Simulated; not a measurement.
# The cost of calculations on CNPSe

CNPSe (SMILES [Se]=c1np1) has 4 atoms, and is taken here as neutral and with spin multiplicity 1. A run at the r²SCAN-D4/def2-SVP level (78 basis functions) finished in 6.3 s, on 1 thread of an Intel Xeon at 2.5 GHz (Skylake/Cascade Lake).

Neighbour distances: C–Se 1.72 Å, P–N 1.63 Å, C–P 1.82 Å, C–N 1.33 Å. Single points, computed with an electronic-structure code. Each one ran with 1 thread of an Intel Xeon at 2.5 GHz (Skylake/Cascade Lake).
- r²SCAN-D4 (def2-SVP, 78 functions; no search from other starts): 6.3 s; energy −2835.11859 hartree
- HF (STO-3G, 37 functions): 2.5 s; energy −2801.49945 hartree

No ratio is drawn from the two times, since the runs differ in settings. A busy host probably lengthened the runs of r²SCAN-D4/def2-SVP and HF/STO-3G.

The r²SCAN-D4/def2-SVP run was launched with `dft run input.yaml --threads 1 --pin off --max-ram 2610MiB --events-out events.jsonl --progress --plain --runs-dir runs`.

Each time is the wall time of a single run on a host shared with other jobs, which makes it rough. The program was a development build of December 2026, and later builds may differ in speed. Unless noted, its times include a search for a lower state from other starts. The results hold for the settings shown, and need not be converged.
